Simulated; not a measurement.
# Sn4Se4 at 6 levels of theory: results, times and hardware

Sn4Se4 has 8 atoms, and is taken here as neutral and with spin multiplicity 5, which need not be its ground state. A run at the MP2/def2-SVP level (232 basis functions) finished in 61 s, on 4 threads of an Arm Neoverse V1, building on an earlier run.

Neighbour distances: Sn–Se 2.70 to 2.87 Å. Single points, run with an electronic-structure code. Settings: def2-SVP (232 functions); unrestricted; no search from other starts; core potential; started from an earlier run. Hardware for each run: 4 threads of an Arm Neoverse V1.

| Method | Energy (hartree) | Correlation energy (hartree) | Wall time | Notes |
| --- | --- | --- | --- | --- |
| LDA | −10447.55030 | – | 7.0 s |  |
| PBE-D4 | −10461.12850 | – | 15 s |  |
| r²SCAN-D4 | −10462.82750 | – | 34 s |  |
| HF | −10451.76904 | – | 51 s |  |
| PBE0-D4 | −10461.42837 | – | 38 s |  |
| MP2 | −10453.10696 | −1.33792 | 61 s | 52 frozen orbitals |

No ratio to PBE-D4 is drawn for r²SCAN-D4, PBE0-D4 or MP2, because of a start from an earlier run.

The MP2 run was launched with `dft run in.yaml --threads 4 --pin off --events-out ev --progress --plain --max-ram 6963MiB`.

Times are wall-clock times, each measured once on a host shared with other jobs, which makes it rough. The times of the program are those of a development build of December 2026. The results hold for the settings shown, and need not be converged.
